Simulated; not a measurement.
# How long does r²SCAN take for MgInH2SeO?

MgInH2SeO has 6 atoms, and is taken here as neutral and with spin multiplicity 2. A run at the r²SCAN-D4/def2-SVP level (100 basis functions) took 10 s, on 2 threads of an Arm Neoverse V1. Every run below took under a minute.

Neighbour distances: In–O 1.97 Å, Mg–Se 2.41 Å, Mg–O 1.74 Å. No bond of normal length joins MgInSeO, H and H, which come within 0.83 Å. Single points, run with an electronic-structure code. Settings: unrestricted. Hardware for each run: 2 threads of an Arm Neoverse V1.
- r²SCAN-D4 (def2-SVP, 100 functions; no search from other starts; core potential): 10 s; energy −2867.83105 hartree
- HF (STO-3G, 61 functions): 8.4 s; energy −8328.55879 hartree

No ratio is drawn from the two times, since the runs differ in settings.

The r²SCAN-D4/def2-SVP run was launched with `dft run input.yaml --threads 2 --pin off --max-ram 4350MiB --events-out events.jsonl --progress --plain --runs-dir runs`.

Times are wall-clock times, each measured once on a shared host, where other jobs can slow it. The program was a development build of December 2026, and later builds may differ in speed. Unless noted, its times include a search for a lower state from other starts. The results hold for the settings shown, and need not be converged.
